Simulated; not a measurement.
What PBE and r²SCAN cost for TaF5

The system is a periodic cell of composition TaF5. A run at the r²SCAN level (12 atoms, 6×6×4 k mesh) took 49 s, on 1 thread of an Intel Xeon 6975P-C (Granite Rapids).

Cell: 12 atoms, space group P-1, edges of 5.441, 5.722 and 8.354 Å, angles of 108.8°, 99.4° and 103.5°, 19.27 Å³ per atom. Single points with forces and stress, computed with an electronic-structure code. Settings: no spin polarisation. Each one ran with 1 thread of an Intel Xeon 6975P-C (Granite Rapids).

Method  Basis        k mesh  Gap (eV)  Pressure (GPa)  Largest force (eV/Å)  Wall time
PBE     PAW, 420 eV  4×4×2   6.15      0.0             0.005                 6.2 s
r²SCAN  PAW, 500 eV  6×6×4   6.67      −3.0            0.550                 49 s

No cost ratio is given, since the runs differ in settings.

The r²SCAN run was launched with:
    dft run input.yaml --threads 1 --pin off --max-ram 2560MiB --backend cpu --events-out ev --progress --plain --runs-dir out

Each time is the wall time of a single run on a shared host, where other jobs can slow it. The program was a development build of December 2026, and later builds may differ in speed. Gaps are read on the k mesh, which can miss the band edges. Results belong to these settings; their convergence is not shown here.
